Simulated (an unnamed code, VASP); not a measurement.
# The cost of calculations on In5As5

The system is a slab of composition In5As5. A run at the HSE06 level (10 atoms, 4×4×1 k mesh) needed 6.7 min in the unnamed code, on 5 threads of an Intel Xeon at 2.3 GHz.

Cell: 10 atoms, edges of 6.088, 4.305 and 25.116 Å, angles of 90°. Single point, run with the unnamed code. Settings: plane waves to 420 eV with PAW (an earlier set); a 4×4×1 k mesh; no spin polarisation. HSE06 took 6.7 min on 5 threads of an Intel Xeon at 2.3 GHz. Result: gap 1.29 eV.

Another structure of this composition, at the start: 10 atoms, edges of 6.036, 4.268 and 24.536 Å, angles of 90°. Relaxation of the atoms, run with VASP 6.6.1. Settings: plane waves to 520 eV with PAW (As, In_d); a 6×8×1 k mesh; no spin polarisation; PBEsol. Result: gap 0.61 eV.

The HSE06 run was launched with `dft run input.yaml --threads 5 --pin off --max-ram 4608MiB --backend cpu --events-out ev --progress --plain --runs-dir out`.

Times are wall-clock times, each measured once on a shared host, where other jobs can slow it. The unnamed code was a development build of December 2026, and later builds may differ in speed. Gaps lie between the cell's highest filled and lowest empty level on the k mesh. The results hold for the settings shown, and need not be converged.
